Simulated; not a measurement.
Ga3H4: results and run times by method

Ga3H4 has 7 atoms, and is taken here with a charge of +1 and with spin multiplicity 3, which need not be its ground state. A run at the PBE0-D4/def2-TZVP level (168 basis functions) needed 4.8 s, on 4 threads of an Arm Neoverse V2. Every run below took under ten seconds.

Neighbour distances: Ga–Ga 2.46 to 2.67 Å, Ga–H 1.57 to 1.80 Å. Single points, computed with an electronic-structure code. Settings: def2-TZVP (168 functions); unrestricted; no search from other starts. Each one ran with 4 threads of an Arm Neoverse V2.

Method     Energy (hartree)  Wall time  Notes
PBE-D4     −5775.73114       2.6 s      started from an earlier run
r²SCAN-D4  −5776.56927       6.5 s      started from an earlier run
PBE0-D4    −5775.84118       4.8 s

No ratio to PBE-D4 is drawn for r²SCAN-D4 or PBE0-D4, because of different settings or a start from an earlier run.

The PBE0-D4 run was launched with:
    dft run in.yaml --threads 4 --pin off --events-out ev --progress --plain --max-ram 4787MiB

Each time is the wall time of a single run on a shared host, where other jobs can slow it. The program was a development build of December 2026, and later builds may differ in speed. Results belong to these settings; their convergence is not shown here.
